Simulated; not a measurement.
# How long does CCSD(T) take for CH6AlBGe?

CH6AlBGe has 10 atoms, and is taken here as neutral and with spin multiplicity 1. A run at the CCSD(T)/def2-SVP level (108 basis functions) took 4.8 s, on 2 threads of an Intel Xeon 6975P-C (Granite Rapids). Every run below took under ten seconds.

Neighbour distances include: Al–Ge 2.51 Å, B–Ge 2.17 Å, Al–C 2.04 Å, Al–B 2.25 Å. Single points, computed with an electronic-structure code. Each run used 2 threads of an Intel Xeon 6975P-C (Granite Rapids).

| Method | Basis | Energy (hartree) | Correlation energy (hartree) | HOMO–LUMO gap (eV) | Dipole (D) | Wall time | Notes |
| --- | --- | --- | --- | --- | --- | --- | --- |
| PBE0 | def2-TZVPD (225 functions) | −2385.53468 | – | 5.07 | 1.11 | 5.4 s | also forces |
| MP2 | def2-TZVPP (236 functions) | −2383.92992 | −0.61934 | – | – | 3.9 s | 16 frozen orbitals |
| CCSD(T) | def2-SVP (108 functions) | −2383.48048 | −0.59095 | – | – | 4.8 s | 16 frozen orbitals |

No ratio to PBE0/def2-TZVPD is drawn for MP2/def2-TZVPP or CCSD(T)/def2-SVP, since the runs differ in settings.

The CCSD(T)/def2-SVP run was launched with `dft run input.yaml --threads 2 --pin off --max-ram 4350MiB --events-out events.jsonl --progress --plain --runs-dir runs`.

Each time is the wall time of a single run on a host shared with other jobs, which makes it rough. The program was a development build of December 2026, and later builds may differ in speed. Unless noted, its times include a search for a lower state from other starts. Results belong to these settings; their convergence is not shown here.
